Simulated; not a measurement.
Timings for AlSiH4OBr: r²SCAN and CAM-B3LYP

AlSiH4OBr (SMILES [SiH3][O][AlH][Br]) has 8 atoms, and is taken here as neutral and with spin multiplicity 3, which need not be its ground state. A run at the CAM-B3LYP-D3(BJ)/pcseg-2 level (197 basis functions) needed 24 s, on 4 threads of an Arm Neoverse V2. Every run below took under a minute.

Neighbour distances include: Al–Br 2.25 Å, Si–O 1.63 Å, Al–O 1.67 Å, Si–H 1.49 Å. Single point with forces, computed with an electronic-structure code. Settings: pcseg-2 (197 functions); unrestricted. CAM-B3LYP-D3(BJ) took 24 s on 4 threads of an Arm Neoverse V2. Result: energy −3183.86827 hartree, dipole 2.03 D.

Another geometry was used too. Neighbour distances include: Al–Br 2.24 Å, Si–O 1.65 Å, Al–O 1.66 Å, Si–H 1.46 Å. Single point, run with an electronic-structure code. Settings: def2-SVP (102 functions); unrestricted; no search from other starts. r²SCAN-D4 took 6.3 s on 2 threads of an Arm Neoverse V1. Result: energy −3183.00538 hartree.

The CAM-B3LYP-D3(BJ)/pcseg-2 run was launched with:
    dft run in.yaml --threads 4 --pin off --events-out ev --progress --plain --max-ram 10444MiB

Times are wall-clock times, each measured once on a shared host, where other jobs can slow it. The program was a development build of December 2026, and later builds may differ in speed. Unless noted, its times include a search for a lower state from other starts. Results belong to these settings; their convergence is not shown here.
